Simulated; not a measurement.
# How long does CCSD(T) take for C4H9GeNO?

C4H9GeNO has 16 atoms, and is taken here as neutral and with spin multiplicity 1. A run at the CCSD(T)/def2-SVP level (161 basis functions) took 87 s, on 4 threads of an Intel Xeon at 2.5 GHz, building on an earlier run.

Neighbour distances include: Ge–N 1.84 Å, Ge–C 1.94 Å, C–O 1.17 Å, C–N 1.19 Å. Single points, run with an electronic-structure code. Settings: no search from other starts. Each run used 4 threads of an Intel Xeon at 2.5 GHz.

| Method | Basis | Energy (hartree) | Correlation energy (hartree) | HOMO–LUMO gap (eV) | Wall time | Notes |
| --- | --- | --- | --- | --- | --- | --- |
| BLYP-D4 | def2-TZVP (288 functions) | −2364.97344 | – | 6.19 | 9.5 s | started from an earlier run |
| revPBE-D4 | def2-TZVP (288 functions) | −2364.78995 | – | 6.35 | 9.5 s | started from an earlier run |
| r²SCAN-D4 | def2-TZVP (288 functions) | −2364.83284 | – | 7.38 | 11 s | started from an earlier run |
| HSE06 | STO-3G (57 functions) | −2336.76300 | – | – | 1.8 s | unrestricted |
| PBE0-D4 | def2-TZVP (288 functions) | −2364.41040 | – | 8.45 | 13 s | started from an earlier run |
| PBE-QIDH | def2-TZVP (288 functions) | −2364.02478 | – | – | 23 s | 15 frozen orbitals; started from an earlier run |
| MP2 | def2-TZVP (288 functions) | −2362.90591 | −1.33399 | – | 18 s | 15 frozen orbitals; started from an earlier run |
| RPA@PBE | def2-TZVP (288 functions) | −2363.59071 | −2.10879 | – | 19 s | 15 frozen orbitals; started from an earlier run |
| CCSD(T) | def2-SVP (161 functions) | −2362.18330 | −1.20550 | – | 87 s | 15 frozen orbitals; started from an earlier run |

No ratio to BLYP-D4/def2-TZVP is drawn for the higher levels, because of different settings or a start from an earlier run.

The CCSD(T)/def2-SVP run was launched with `dft run in.yaml --threads 4 --pin off --events-out ev --progress --plain --max-ram 4787MiB`.

Times are wall-clock times, each measured once on a shared host, where other jobs can slow it. The program was a development build of December 2026, and later builds may differ in speed. The results hold for the settings shown, and need not be converged.
